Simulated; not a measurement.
# How long does r²SCAN take for CH2SiSn?

CH2SiSn (SMILES [CH2]1[Si]#[Sn]1) has 5 atoms, and is taken here as neutral and with spin multiplicity 3, which need not be its ground state. A run at the r²SCAN-D4/def2-SVP level (68 basis functions) finished in 6.3 s, on 1 thread of an Arm Neoverse N1.

Neighbour distances: Sn–Si 2.53 Å, Sn–C 2.40 Å, Si–C 1.87 Å, C–H 1.09 Å. Single points, computed with an electronic-structure code. Settings: unrestricted. Each one ran with 1 thread of an Arm Neoverse N1.
- r²SCAN-D4 (def2-SVP, 68 functions; no search from other starts; core potential): 6.3 s; energy −542.92798 hartree
- HF (STO-3G, 43 functions): 6.0 s; energy −6287.32551 hartree

No cost ratio is given, since the runs differ in settings.

The r²SCAN-D4/def2-SVP run was launched with `dft run input.yaml --threads 1 --pin off --max-ram 2610MiB --events-out events.jsonl --progress --plain --runs-dir runs`.

Each time is the wall time of a single run on a host shared with other jobs, which makes it rough. The times of the program are those of a development build of December 2026. Unless noted, its times include a search for a lower state from other starts. Results belong to these settings; their convergence is not shown here.
